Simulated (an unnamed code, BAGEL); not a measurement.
# BN2H4F at 2 levels of theory: results, times and hardware

BN2H4F has 8 atoms, and is taken here with a charge of −1 and with spin multiplicity 2. A run at the PBE0/def2-TZVPD level (187 basis functions) needed 14 s in the unnamed code, on 1 thread of an Arm Neoverse V2. Every run below took under a minute.

Neighbour distances: B–F 1.36 Å, B–N 1.42 Å, N–H 1.01 Å. Single point, computed with the unnamed code. Settings: def2-TZVPD (187 functions); unrestricted; no search from other starts. PBE0 took 14 s on 1 thread of an Arm Neoverse V2. Result: energy −236.57402 hartree.

Another geometry was used too. Neighbour distances: B–F 1.35 Å, B–N 1.41 Å, N–H 1.00 Å. Single point, run with BAGEL 1.2.2. Settings: 6-311+G** (112 functions); unrestricted; density fitting with qzvpp-jkfit. HF took 2.2 s on 1 thread of an Arm Neoverse V2. Result: energy −235.53456 hartree.

The PBE0/def2-TZVPD run was launched with `dft run input.yaml --threads 1 --pin off --max-ram 2610MiB --events-out events.jsonl --progress --plain --runs-dir runs`.

Times are wall-clock times, each measured once on a host shared with other jobs, which makes it rough. The unnamed code was a development build of December 2026, and later builds may differ in speed. Results belong to these settings; their convergence is not shown here.
